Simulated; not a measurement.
# BiTe at 3 levels of theory: results, times and hardware

The system is a crystal of composition BiTe. A run at the r²SCAN level (4 atoms, 6×6×8 k mesh) took 25 s, on 2 threads of an Arm Neoverse V1.

Cell: 4 atoms, space group P4/nmm, edges of 5.617, 5.617 and 4.157 Å, angles of 90°, 32.79 Å³ per atom. Single points with forces, stress and populations, computed with an electronic-structure code. Settings: a 6×6×8 k mesh; no spin polarisation. Hardware for each run: 2 threads of an Arm Neoverse V1.
- LDA (plane waves to 420 eV with PAW): 8.4 s; no gap, pressure −3.7 GPa, largest force 0.173 eV/Å
- PBEsol (plane waves to 420 eV with PAW): 8.4 s; no gap, pressure −2.6 GPa, largest force 0.078 eV/Å
- r²SCAN (plane waves to 500 eV with PAW; also fields on a grid): 25 s; no gap, pressure −0.5 GPa, largest force 0.190 eV/Å

No ratio to LDA is drawn for r²SCAN, since the runs differ in settings.

The r²SCAN run was launched with `dft run input.yaml --threads 2 --pin off --max-ram 2662MiB --backend cpu --events-out ev --progress --plain --runs-dir out`.

Each time is the wall time of a single run on a host shared with other jobs, which makes it rough. The program was a development build of December 2026, and later builds may differ in speed. Results belong to these settings; their convergence is not shown here.
